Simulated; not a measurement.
# The cost of calculations on Zn12HS12

The system is a supercell of composition Zn12HS12 with a charge of +1 per cell. A run at the HSE06 level (25 atoms, 1×1×1 shifted k mesh) needed 12 s, on one NVIDIA H100 GPU and 4 threads of an AMD EPYC 7R13 (Zen 3). Every run below took under a minute.

Cell: 25 atoms, edges of 7.575, 7.575 and 11.362 Å, angles of 60°, 18.44 Å³ per atom. Single points with forces, populations and analysis of states, computed with an electronic-structure code. Settings: a 1×1×1 shifted k mesh; no spin polarisation; symmetry off.

| Method | Basis | Gap (eV) | Largest force (eV/Å) | Wall time | Hardware |
| --- | --- | --- | --- | --- | --- |
| r²SCAN | PAW, 500 eV | 3.47 | 0.524 | 16 s | 4 threads, AMD EPYC 7R13 (Zen 3) |
| HSE06 | PAW, 420 eV | – | 0.638 | 12 s | 1 × NVIDIA H100 + 4 threads, AMD EPYC 7R13 (Zen 3) |

No cost ratio is given, since the runs differ in hardware and settings. At one k point in this cell, the results of HSE06 may be off. The forces show that the atoms are well away from equilibrium.

The HSE06 run was launched with `dft run in.yaml --threads 4 --pin off --max-ram 42750MiB --runs-dir r --events-out ev --progress --plain --backend cuda --devices 0, --max-vram 37GiB`.

Times are wall-clock times, each measured once on a host shared with other jobs, which makes it rough. Other jobs may have used the GPU too. The program was a development build of December 2026, and later builds may differ in speed. Gaps lie between the cell's highest filled and lowest empty level on the k mesh. The 1×1×1 mesh is coarse, and a denser one would cost more. Results belong to these settings; their convergence is not shown here.
